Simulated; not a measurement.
In31CO48 at 3 levels of theory: results, times and hardware

The system is a supercell of composition In31CO48 with a charge of −1 per cell. A run at the HSE06 level (80 atoms, 1×1×1 k mesh) finished in 1.9 min, on 8 threads of an Arm Neoverse V2, building on an earlier run. Every run below took under five minutes.

Cell: 80 atoms, edges of 10.289 Å, angles of 90°, 13.61 Å³ per atom. Single points with forces, computed with an electronic-structure code. Settings: a 1×1×1 k mesh; no spin polarisation. Each one ran with 8 threads of an Arm Neoverse V2.

Method  Basis                         Gap (eV)  Largest force (eV/Å)  Wall time  Notes
PBE     PAW (an earlier set), 420 eV  2.62      0.029                 4.6 s      started from an earlier run
r²SCAN  PAW (an earlier set), 500 eV  2.61      0.449                 16 s
HSE06   PAW (an earlier set), 420 eV  2.81      0.914                 1.9 min    started from an earlier run; also populations and analysis of states

No ratio to PBE is drawn for r²SCAN or HSE06, since the runs differ in settings. From PBE to HSE06 the gap goes from 2.62 to 2.81 eV. At one k point in this cell, the results of HSE06 may be off.

The HSE06 run was launched with:
    dft run input.yaml --threads 8 --pin off --max-ram 19783MiB --backend cpu --events-out ev --progress --plain --runs-dir out

Each time is the wall time of a single run on a shared host, where other jobs can slow it. The times of the program are those of a development build of December 2026. Gaps lie between the cell's highest filled and lowest empty level on the k mesh. The results hold for the settings shown, and need not be converged.
